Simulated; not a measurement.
# C10H10O3Ru: results and run times by method

C10H10O3Ru has 24 atoms, and is taken here as neutral and with spin multiplicity 1. A run at the CCSD(T)/def2-SVP level (263 basis functions) finished in 15 s, on one NVIDIA H100 GPU and 2 threads of an AMD EPYC 7R13 (Zen 3), building on an earlier run. Every run below took under a minute.

Neighbour distances: Ru–C 1.85 to 2.34 Å, C–O 1.17 to 1.22 Å, C–C 1.43 to 1.52 Å, C–H 1.10 to 1.11 Å. Single points, computed with an electronic-structure code. Settings: no search from other starts. Each one ran with one NVIDIA H100 GPU and 2 threads of an AMD EPYC 7R13 (Zen 3).

| Method | Basis | Energy (hartree) | Correlation energy (hartree) | HOMO–LUMO gap (eV) | Dipole (D) | Wall time | Notes |
| --- | --- | --- | --- | --- | --- | --- | --- |
| PBE-D4 | def2-TZVP (503 functions) | −707.36419 | – | 2.98 | 3.52 | 4.5 s | density fitting; core potential; started from an earlier run; also forces |
| r²SCAN-D4 | def2-TZVP (503 functions) | −707.74952 | – | 3.31 | – | 4.5 s | density fitting; core potential; started from an earlier run |
| HF | STO-3G (102 functions) | −4999.12454 | – | 11.83 | – | 1.9 s |  |
| B3LYP-D4 | def2-TZVP (503 functions) | −708.07861 | – | 4.58 | – | 4.3 s | density fitting; core potential; started from an earlier run |
| PBE0-D4 | def2-TZVP (503 functions) | −707.31428 | – | 5.00 | – | 2.8 s | density fitting; core potential; started from an earlier run |
| B2PLYP | def2-TZVP (503 functions) | −707.41056 | – | – | – | 4.1 s | 13 frozen orbitals; density fitting; core potential; started from an earlier run |
| MP2 | def2-TZVP (503 functions) | −706.36598 | −2.91262 | – | – | 3.8 s | 13 frozen orbitals; core potential; started from an earlier run |
| RPA@PBE | def2-TZVP (503 functions) | −707.57294 | −4.30456 | – | – | 7.0 s | 13 frozen orbitals; core potential; started from an earlier run |
| CCSD(T) | def2-SVP (263 functions) | −705.23417 | −2.50569 | – | – | 15 s | 13 frozen orbitals; core potential; started from an earlier run |

No ratio to PBE-D4/def2-TZVP is drawn for the higher levels, since the runs differ in settings.

The CCSD(T)/def2-SVP run was launched with `dft run in.yaml --threads 2 --pin off --events-out ev --progress --plain --max-ram 22528MiB --backend cuda --devices 0, --max-vram 18GiB`.

Times are wall-clock times, each measured once on a shared host, where other jobs can slow it. Other jobs may have used the GPU too. The times of the program are those of a development build of December 2026. The results hold for the settings shown, and need not be converged.
